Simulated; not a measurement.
Timings for CFGaLiO: HF and r²SCAN

CFGaLiO has 5 atoms, and is taken here as neutral and with spin multiplicity 2. A run at the r²SCAN-D4/def2-SVP level (83 basis functions) needed 4.2 s, on 2 threads of an Arm Neoverse V1. Every run below took under ten seconds.

Neighbour distances include: Ga–F 2.11 Å, Ga–C 2.39 Å, C–O 1.22 Å, Li–F 1.69 Å. Single points, run with an electronic-structure code. Settings: unrestricted. Hardware for each run: 2 threads of an Arm Neoverse V1.

Method     Basis                    Energy (hartree)  Wall time  Notes
r²SCAN-D4  def2-SVP (83 functions)  −2145.07330       4.2 s      no search from other starts
HF         STO-3G (38 functions)    −2117.65640       3.9 s

No ratio is drawn from the two times, since the runs differ in settings. ⟨S²⟩ of the unrestricted determinant reaches 1.79, against 0.75 for a pure spin state.

The r²SCAN-D4/def2-SVP run was launched with:
    dft run input.yaml --threads 2 --pin off --max-ram 4350MiB --events-out events.jsonl --progress --plain --runs-dir runs

Times are wall-clock times, each measured once on a host shared with other jobs, which makes it rough. The times of the program are those of a development build of December 2026. Unless noted, its times include a search for a lower state from other starts. The results hold for the settings shown, and need not be converged.
